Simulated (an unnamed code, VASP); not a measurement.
# Timings for Au2TeO3: r²SCAN

The system is a crystal of composition Au2TeO3. A relaxation of cell and atoms at the r²SCAN+rVV10 level (6 atoms, 6×6×8 k mesh) took 26 min in VASP, with 1 MPI rank on an AMD EPYC (Zen 5).

Starting cell: 6 atoms, space group P6/mmm, edges of 5.698, 5.698 and 3.022 Å, angles of 90°, 90° and 120°, 14.16 Å³ per atom. Relaxation of cell and atoms, computed with VASP 6.6.1. Settings: plane waves to 660 eV with PAW (Au, O, Te); a 6×6×8 k mesh; no spin polarisation. r²SCAN+rVV10 took 26 min with 1 MPI rank on an AMD EPYC (Zen 5). Result: relaxed volume 14.37 Å³/atom, no gap.

The time of r²SCAN+rVV10 includes a first relaxation with PBE, which took 6.6 min.

Starting cell: 6 atoms, space group P6/mmm, edges of 6.078, 6.078 and 3.354 Å, angles of 90°, 90° and 120°, 17.89 Å³ per atom. Relaxation of cell and atoms, run with the unnamed code. Settings: plane waves to 420 eV with PAW; a 6×6×6 k mesh; no spin polarisation. PBEsol result: relaxed volume 14.16 Å³/atom, no gap.

Each step of the r²SCAN+rVV10 run was launched with `mpirun -np 1 vasp_std > vasp.out`.

Each time is the wall time of a single run on a host shared with other jobs, which makes it rough. The unnamed code was a development build of December 2026. The results hold for the settings shown, and need not be converged.
